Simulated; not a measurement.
The cost of calculations on C2H8InS

C2H8InS has 12 atoms, and is taken here with a charge of +1 and with spin multiplicity 1. A run at the r²SCAN-D4/def2-SVP level (112 basis functions) finished in 2.3 s, on 2 threads of an Intel Xeon Platinum 8259CL (Cascade Lake). Every run below took under ten seconds.

Neighbour distances include: In–S 2.93 Å, C–S 1.84 Å, C–C 1.52 Å, S–H 1.34 Å. No bond of normal length joins C2H6InS, H and H, which come within 0.81 Å. Single points, computed with an electronic-structure code. Hardware for each run: 2 threads of an Intel Xeon Platinum 8259CL (Cascade Lake).

Method     Basis                     Energy (hartree)  HOMO–LUMO gap (eV)  Wall time  Notes
r²SCAN-D4  def2-SVP (112 functions)  −668.92252        3.90                2.3 s      no search from other starts; core potential
HF         STO-3G (54 functions)     −6155.34938       –                   0.70 s

No cost ratio is given, since the runs differ in settings.

The r²SCAN-D4/def2-SVP run was launched with:
    dft run input.yaml --threads 2 --pin off --max-ram 4350MiB --events-out events.jsonl --progress --plain --runs-dir runs

Each time is the wall time of a single run on a host shared with other jobs, which makes it rough. The program was a development build of December 2026, and later builds may differ in speed. Unless noted, its times include a search for a lower state from other starts. The results hold for the settings shown, and need not be converged.
